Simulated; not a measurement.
# What PBE and PBE0 cost for C8H21NSn

C8H21NSn has 31 atoms, and is taken here with a charge of +1 and with spin multiplicity 2. A run at the PBE0-D4/def2-TZVP level (455 basis functions) took 53 s, on 4 threads of an Arm Neoverse V2. Every run below took under five minutes.

Neighbour distances include: Sn–N 2.07 Å, Sn–C 2.17 to 2.19 Å, C–N 1.45 Å, C–C 1.53 Å. Single points, run with an electronic-structure code. Settings: def2-TZVP (455 functions); unrestricted; no search from other starts; core potential. Each run used 4 threads of an Arm Neoverse V2.

| Method | Energy (hartree) | Wall time | Notes |
| --- | --- | --- | --- |
| PBE-D4 | −585.90183 | 28 s | started from an earlier run |
| PBE0-D4 | −585.96595 | 53 s |  |
| r²SCAN0-D4 | −586.19391 | 73 s | started from an earlier run |

No ratio to PBE-D4 is drawn for PBE0-D4 or r²SCAN0-D4, because of different settings or a start from an earlier run.

The PBE0-D4 run was launched with `dft run in.yaml --threads 4 --pin off --events-out ev --progress --plain --max-ram 6963MiB`.

Each time is the wall time of a single run on a host shared with other jobs, which makes it rough. The program was a development build of December 2026, and later builds may differ in speed. Results belong to these settings; their convergence is not shown here.
